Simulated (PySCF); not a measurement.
C6H10N2: results and run times by method

C6H10N2 (SMILES C=NC1CC2C(N)C12) has 18 atoms, and is taken here as neutral and with spin multiplicity 1. An NMR calculation at the PBE0/pcSseg-1 level (186 basis functions) needed 34 s in PySCF, on 1 thread of an Arm Neoverse V1. Every run below took under a minute.

Neighbour distances: C–N 1.26 to 1.44 Å, C–C 1.49 to 1.55 Å, N–H 1.01 Å, C–H 1.08 to 1.10 Å. NMR calculation, run with PySCF 2.14.0 (with in-house routines). Settings: pcSseg-1 (186 functions); density fitting; continuum solvent, methanol. PBE0 took 34 s on 1 thread of an Arm Neoverse V1. Result: mean C shielding 130.0 ppm, mean H shielding 28.33 ppm, HOMO–LUMO gap 6.11 eV.

The geometry is the same as above. Single point, run with PySCF 2.14.0 (with in-house routines). Settings: 6-311G** (204 functions); density fitting; continuum solvent, methanol. BHandHLYP took 17 s on 1 thread of an Arm Neoverse V1. Result: energy −343.93169 hartree, HOMO–LUMO gap 8.66 eV, dipole 2.00 D.

Times are wall-clock times, each measured once on a shared host, where other jobs can slow it. Results belong to these settings; their convergence is not shown here.
